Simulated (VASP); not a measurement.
# NdC: results and run times by method

The system is a crystal of composition NdC. A run at the r²SCAN level (2 atoms, 10×10×10 k mesh) finished in 13 min in VASP, with 1 MPI rank on an AMD EPYC (Zen 5).

Cell: 2 atoms, space group F-43m, edges of 3.898 Å, angles of 60°, 20.94 Å³ per atom. Single points with populations, run with VASP 6.6.1. Settings: spin-polarised. Each run used 1 MPI rank on an AMD EPYC (Zen 5).
- PBE (plane waves to 600 eV with PAW (C, Nd); 6×6×6 mesh): 56 s; no gap, pressure −0.1 GPa, net moment 2.71 μB
- r²SCAN (plane waves to 800 eV with PAW (C, Nd); 10×10×10 mesh; also fields on a grid): 13 min; no gap, pressure 3.3 GPa, net moment 2.06 μB

No cost ratio is given, since the runs differ in settings. The time of r²SCAN includes a first step with PBE, which took 3.2 min.

Each step of the r²SCAN run was launched with `mpirun -np 1 vasp_std > vasp.out`.

Times are wall-clock times, each measured once on a host shared with other jobs, which makes it rough. Some runs may not have reached the lowest state. The results hold for the settings shown, and need not be converged.
